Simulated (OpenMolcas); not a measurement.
# CH2SZn at 4 levels of theory: results, times and hardware

CH2SZn has 5 atoms, and is taken here as neutral and with spin multiplicity 1. A run at the B3LYP/6-31G* level (74 basis functions) took 17 s in OpenMolcas, on 1 thread of an Arm Neoverse V2. Every run below took under five minutes.

Neighbour distances: Zn–C 2.26 Å, C–S 1.66 Å, C–H 1.09 Å. Single points with forces, computed with OpenMolcas 26.06. Each one ran with 1 thread of an Arm Neoverse V2.

| Method | Basis | Energy (hartree) | HOMO–LUMO gap (eV) | Dipole (D) | Wall time | Notes |
| --- | --- | --- | --- | --- | --- | --- |
| PBE | pcseg-2 (148 functions) | −2216.44242 | 1.35 | 2.78 | 78 s |  |
| HF | def2-SVP (73 functions) | −2213.89077 | 7.17 | 2.50 | 5.1 s |  |
| B3LYP | 6-31G* (74 functions) | −2216.55545 | 2.90 | 2.72 | 17 s | Cartesian functions |
| PBE0 | def2-SVP (73 functions) | −2215.98960 | 3.15 | 2.83 | 15 s |  |

At the same numerical settings on the same kind of machine, PBE0/def2-SVP took about 3.0 times as long as HF/def2-SVP. No ratio to HF/def2-SVP is drawn for B3LYP/6-31G*, since the runs differ in settings.

The B3LYP/6-31G* run was launched with `pymolcas mol.inp > mol.log`.

Times are wall-clock times, each measured once on a shared host, where other jobs can slow it. Results belong to these settings; their convergence is not shown here.
